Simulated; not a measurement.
# What r²SCAN and CCSD(T) cost for Si2N2H7Br

Si2N2H7Br (SMILES N[SiH2]N[SiH2]Br) has 12 atoms, and is taken here as neutral and with spin multiplicity 1. A run at the CCSD(T)/def2-SVP level (131 basis functions) took 21 s, on 2 threads of an Intel Xeon at 2.7 GHz.

Neighbour distances: Si–Br 2.24 Å, Si–N 1.72 to 1.75 Å, Si–H 1.49 to 1.50 Å, N–H 1.01 to 1.02 Å. Single points, run with an electronic-structure code. Each run used 2 threads of an Intel Xeon at 2.7 GHz.

| Method | Basis | Energy (hartree) | Correlation energy (hartree) | Wall time | Notes |
| --- | --- | --- | --- | --- | --- |
| MP2 | def2-TZVPP (292 functions) | −3264.42517 | −0.94715 | 12 s | 21 frozen orbitals |
| CCSD(T) | def2-SVP (131 functions) | −3263.64557 | −0.83480 | 21 s | 21 frozen orbitals |

No ratio is drawn from the two times, since the runs differ in settings.

Another geometry was used too. Neighbour distances: Si–Br 2.21 Å, Si–N 1.71 to 1.74 Å, Si–H 1.45 to 1.46 Å, N–H 1.01 Å. Single point, computed with an electronic-structure code. Settings: def2-SVP (131 functions); no search from other starts. r²SCAN-D4 took 2.6 s on 2 threads of an Intel Xeon at 2.7 GHz. Result: energy −3266.27033 hartree, HOMO–LUMO gap 6.45 eV.

The CCSD(T)/def2-SVP run was launched with `dft run input.yaml --threads 2 --pin off --max-ram 5220MiB --events-out events.jsonl --progress --plain --runs-dir runs`.

Each time is the wall time of a single run on a shared host, where other jobs can slow it. The times of the program are those of a development build of December 2026. Unless noted, its times include a search for a lower state from other starts. Results belong to these settings; their convergence is not shown here.
